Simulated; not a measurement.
# C2H5AlSi: results and run times by method

C2H5AlSi has 9 atoms, and is taken here as neutral and with spin multiplicity 1. A run at the CCSD(T)/def2-TZVPP level (216 basis functions) took 81 s, on 2 threads of an Intel Xeon Platinum 8259CL (Cascade Lake). Every run below took under five minutes.

Neighbour distances include: Si–C 1.85 Å, Al–C 1.99 Å, C–C 1.34 Å, Si–H 1.49 Å. Single points, run with an electronic-structure code. Settings: def2-TZVPP (216 functions). Each one ran with 2 threads of an Intel Xeon Platinum 8259CL (Cascade Lake).
- PBE-D4: 4.6 s; energy −610.73361 hartree
- r²SCAN-D4: 8.0 s; energy −611.01631 hartree
- B3LYP-D4: 6.0 s; energy −611.19025 hartree
- PBE0-D4: 5.5 s; energy −610.79341 hartree, HOMO–LUMO gap 4.32 eV
- ωB97M-V: 16 s; energy −611.04808 hartree
- CCSD(T) (12 frozen orbitals): 81 s; energy −610.06604 hartree, correlation energy −0.57589 hartree

With matching settings and hardware, r²SCAN-D4 took about 1.8 times as long as PBE-D4, ωB97M-V about 3.4 times and CCSD(T) about 18 times.

The CCSD(T) run was launched with `dft run in.yaml --threads 2 --pin off --events-out ev --progress --plain --max-ram 4352MiB`.

Each time is the wall time of a single run on a host shared with other jobs, which makes it rough. The program was a development build of December 2026, and later builds may differ in speed. Unless noted, its times include a search for a lower state from other starts. Results belong to these settings; their convergence is not shown here.
